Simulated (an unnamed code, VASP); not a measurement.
GaSb: results and run times by method

The system is a slab of composition GaSb. A run at the HSE06 level (2 atoms, 6×6×1 k mesh) needed 2.4 min in the unnamed code, on 4 threads of an Arm Neoverse N1.

Cell: 2 atoms, edges of 4.326, 4.326 and 24.600 Å, angles of 90°, 90° and 120°. Single points with forces and stress, computed with the unnamed code. Settings: no spin polarisation.

Method  Basis        k mesh   Gap (eV)  Largest force (eV/Å)  Wall time  Hardware                                            Notes
PBE     PAW, 420 eV  6×6×1    0.92      0.195                 4.0 s      4 threads, Arm Neoverse N1
r²SCAN  PAW, 500 eV  12×12×1  1.32      0.008                 10 s       4 threads, Arm Neoverse V2                          also bands on a path
HSE06   PAW, 420 eV  6×6×1    1.60      0.011                 2.4 min    4 threads, Arm Neoverse N1
PBE0    PAW, 420 eV  6×6×1    2.20      0.003                 31 s       1 × NVIDIA H100 + 2 threads, AMD EPYC 7R13 (Zen 3)  also bands on a path

With matching settings and hardware, HSE06 took about 36 times as long as PBE. No ratio to PBE is drawn for r²SCAN or PBE0, since the runs differ in hardware and settings. The gap is 0.68 eV wider with HSE06 than with PBE.

Another structure of this composition, at the start: 2 atoms, edges of 4.374, 4.374 and 24.600 Å, angles of 90°, 90° and 120°. Relaxations of the atoms and part of the cell, computed with the unnamed code. Settings: a 6×6×1 k mesh; no spin polarisation. Hardware for each run: one NVIDIA H100 GPU and 2 threads of an AMD EPYC 7R13 (Zen 3).

Method  Basis        Gap (eV)  Wall time
LDA     PAW, 420 eV  1.01      6.5 s
r²SCAN  PAW, 500 eV  1.32      6.4 s

No ratio is drawn from the two times, since the runs differ in settings.

Starting cell: 2 atoms, edges of 4.326, 4.326 and 24.600 Å, angles of 90°, 90° and 120°. Relaxation of the atoms and part of the cell, computed with the unnamed code. Settings: plane waves to 420 eV with PAW; a 6×6×1 k mesh; no spin polarisation. HSE06 took 58 s on one NVIDIA H100 GPU and 2 threads of an AMD EPYC 7R13 (Zen 3). Result: gap 1.58 eV.

Another structure of this composition: 2 atoms, edges of 4.349, 4.349 and 28.000 Å, angles of 90°, 90° and 120°. Single points with forces and stress, run with VASP 6.6.1. Settings: no spin polarisation.

Method        Basis                   k mesh   Gap (eV)  Largest force (eV/Å)
PBE-D3(BJ)    PAW (Ga_d, Sb), 400 eV  9×9×1    0.92      0.014
r²SCAN        PAW (Ga_d, Sb), 440 eV  12×12×1  1.30      0.177
HSE06-D3(BJ)  PAW (Ga_d, Sb), 400 eV  6×6×1    1.62      0.225

The HSE06 (single point) run was launched with:
    dft run input.yaml --threads 4 --pin off --max-ram 4608MiB --backend cpu --events-out ev --progress --plain --runs-dir out

Times are wall-clock times, each measured once on a host shared with other jobs, which makes it rough. Other jobs may have used the GPU too. The times of the unnamed code are those of a development build of December 2026. Gaps lie between the cell's highest filled and lowest empty level on the k mesh. Results belong to these settings; their convergence is not shown here.
